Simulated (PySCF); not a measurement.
# What CAM-B3LYP and PBE0 cost for CH2Cl2SSi

CH2Cl2SSi has 7 atoms, and is taken here as neutral and with spin multiplicity 1. An NMR calculation at the PBE0/pcSseg-2 level (236 basis functions) took 35 s in PySCF, on 1 thread of an Arm Neoverse V2.

Neighbour distances: Si–Cl 2.14 to 2.15 Å, Si–S 2.40 Å, C–S 1.62 Å, C–H 1.09 to 1.10 Å. TDDFT calculation with polarisability, computed with PySCF 2.14.0 (with in-house routines). Settings: def2-SVPD (141 functions); density fitting. CAM-B3LYP (6 singlets and 2 triplets) took 15 s on 1 thread of an Arm Neoverse V2. Result: lowest singlet excitation 2.31 eV, HOMO–LUMO gap 5.07 eV.

The geometry is the same as above. NMR calculation with field gradients and a triplet excitation, computed with PySCF 2.14.0 (with in-house routines). Settings: pcSseg-2 (236 functions); density fitting. PBE0 took 35 s on 1 thread of an Arm Neoverse V2. Result: mean C shielding −48.7 ppm, mean H shielding 20.84 ppm, HOMO–LUMO gap 2.88 eV.

Times are wall-clock times, each measured once on a shared host, where other jobs can slow it. The results hold for the settings shown, and need not be converged.
